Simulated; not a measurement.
How long does r²SCAN take for C3H2Al?

C3H2Al (SMILES [CH]=C=[CH][Al]) has 6 atoms, and is taken here as neutral and with spin multiplicity 2. A run at the r²SCAN-D4/def2-SVP level (70 basis functions) took 4.2 s, on 1 thread of an Arm Neoverse V1. Every run below took under ten seconds.

Neighbour distances: Al–C 1.93 Å, C–C 1.22 to 1.39 Å, C–H 1.05 to 1.10 Å. Single points, computed with an electronic-structure code. Settings: unrestricted. Hardware for each run: 1 thread of an Arm Neoverse V1.

Method     Basis                    Energy (hartree)  Wall time  Notes
r²SCAN-D4  def2-SVP (70 functions)  −357.54002        4.2 s      no search from other starts
HF         STO-3G (26 functions)    −352.22440        0.30 s

No ratio is drawn from the two times, since the runs differ in settings. ⟨S²⟩ of the unrestricted determinant reaches 1.09, against 0.75 for a pure spin state.

The r²SCAN-D4/def2-SVP run was launched with:
    dft run input.yaml --threads 1 --pin off --max-ram 2610MiB --events-out events.jsonl --progress --plain --runs-dir runs

Times are wall-clock times, each measured once on a host shared with other jobs, which makes it rough. The times of the program are those of a development build of December 2026. Unless noted, its times include a search for a lower state from other starts. Results belong to these settings; their convergence is not shown here.
